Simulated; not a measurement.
# What PBE and CCSD(T) cost for C2NS

C2NS has 4 atoms, and is taken here as neutral and with spin multiplicity 2. A run at the CCSD(T)/def2-TZVPP level (135 basis functions) took 24 s, on 2 threads of an Arm Neoverse V2. Every run below took under a minute.

Neighbour distances: C–S 1.56 Å, C–N 1.19 to 1.30 Å. Single points, run with an electronic-structure code. Settings: def2-TZVPP (135 functions); unrestricted. Each run used 2 threads of an Arm Neoverse V2.
- PBE-D4: 4.8 s; energy −528.76893 hartree
- r²SCAN-D4: 12 s; energy −528.98733 hartree
- B3LYP-D4: 3.3 s; energy −529.10971 hartree
- PBE0-D4: 3.7 s; energy −528.79058 hartree
- ωB97M-V: 14 s; energy −529.02687 hartree
- CCSD(T) (8 frozen orbitals): 24 s; energy −528.33471 hartree, correlation energy −0.66810 hartree

No ratio to PBE-D4 is drawn for the higher levels, because of different settings or searches for a lower state. ⟨S²⟩ of the unrestricted determinant reaches 1.07, against 0.75 for a pure spin state. The T1 diagnostic reaches 0.049, so coupled cluster is less dependable here than usual.

The CCSD(T) run was launched with `dft run in.yaml --threads 2 --pin off --events-out ev --progress --plain --max-ram 4352MiB`.

Each time is the wall time of a single run on a shared host, where other jobs can slow it. The program was a development build of December 2026, and later builds may differ in speed. Unless noted, its times include a search for a lower state from other starts. Results belong to these settings; their convergence is not shown here.
